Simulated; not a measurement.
# MgHOI: results and run times by method

MgHOI has 4 atoms, and is taken here as neutral and with spin multiplicity 1. A run at the CCSD(T)/def2-TZVPP level (127 basis functions) needed 52 s, on 2 threads of an Intel Xeon Platinum 8259CL (Cascade Lake). Every run below took under a minute.

Neighbour distances: Mg–I 2.72 Å, Mg–O 1.75 Å, I–H 1.67 Å. Single points, computed with an electronic-structure code. Settings: def2-TZVPP (127 functions); core potential. Each one ran with 2 threads of an Intel Xeon Platinum 8259CL (Cascade Lake).

| Method | Energy (hartree) | Correlation energy (hartree) | HOMO–LUMO gap (eV) | Wall time | Notes |
| --- | --- | --- | --- | --- | --- |
| PBE-D4 | −573.37362 | – | – | 5.5 s |  |
| r²SCAN-D4 | −573.62903 | – | – | 8.0 s |  |
| B3LYP-D4 | −573.69491 | – | – | 2.4 s |  |
| PBE0-D4 | −573.39553 | – | 2.54 | 2.3 s |  |
| ωB97M-V | −573.51178 | – | – | 7.5 s |  |
| CCSD(T) | −572.61470 | −0.98611 | – | 52 s | 6 frozen orbitals |

On like hardware and at like settings, r²SCAN-D4 took about 1.5 times as long as PBE-D4, ωB97M-V about 1.4 times and CCSD(T) about 9.4 times.

The CCSD(T) run was launched with `dft run in.yaml --threads 2 --pin off --events-out ev --progress --plain --max-ram 4352MiB`.

Each time is the wall time of a single run on a host shared with other jobs, which makes it rough. The program was a development build of December 2026, and later builds may differ in speed. Unless noted, its times include a search for a lower state from other starts. The results hold for the settings shown, and need not be converged.
